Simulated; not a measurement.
# What PBE and r²SCAN cost for CNTe

CNTe (SMILES [C]1=N[Te]1) has 3 atoms, and is taken here as neutral and with spin multiplicity 2. A geometry optimisation at the r²SCAN-D4/def2-TZVP level (112 basis functions) finished in 2.9 min, on 1 thread of an Intel Xeon at 2.5 GHz (Skylake/Cascade Lake).

Neighbour distances at the start: N–Te 2.21 Å, C–Te 2.29 Å, C–N 1.23 Å. Geometry optimisations, run with an electronic-structure code. Settings: unrestricted; core potential.
- PBE-D4 (def2-SVP, 54 functions): 39 s on 1 thread of an Intel Xeon at 2.5 GHz (Skylake/Cascade Lake); energy −360.58834 hartree, dipole 3.01 D
- r²SCAN-D4 (def2-SVP, 54 functions): 92 s on 1 thread of an Intel Xeon at 2.5 GHz (Skylake/Cascade Lake); energy −360.74763 hartree, dipole 3.07 D
- r²SCAN-D4 (def2-TZVP, 112 functions): 2.9 min on 1 thread of an Intel Xeon at 2.5 GHz (Skylake/Cascade Lake); energy −360.87651 hartree, dipole 2.78 D
- HF (def2-TZVP, 112 functions): 3.2 min on 1 thread of an Arm Neoverse N1; energy −359.31093 hartree, dipole 3.73 D

No ratio to PBE-D4/def2-SVP is drawn for r²SCAN-D4/def2-SVP or r²SCAN-D4/def2-TZVP, because of different settings or possibly different numbers of steps. A busy host probably lengthened the runs of PBE-D4/def2-SVP, r²SCAN-D4/def2-SVP and r²SCAN-D4/def2-TZVP.

The r²SCAN-D4/def2-TZVP run was launched with `dft run input.yaml --threads 1 --pin off --max-ram 2560MiB --backend cpu --events-out ev --progress --plain --runs-dir out`.

Each time is the wall time of a single run on a host shared with other jobs, which makes it rough. The times of the program are those of a development build of December 2026. Unless noted, its times include a search for a lower state from other starts. The results hold for the settings shown, and need not be converged.
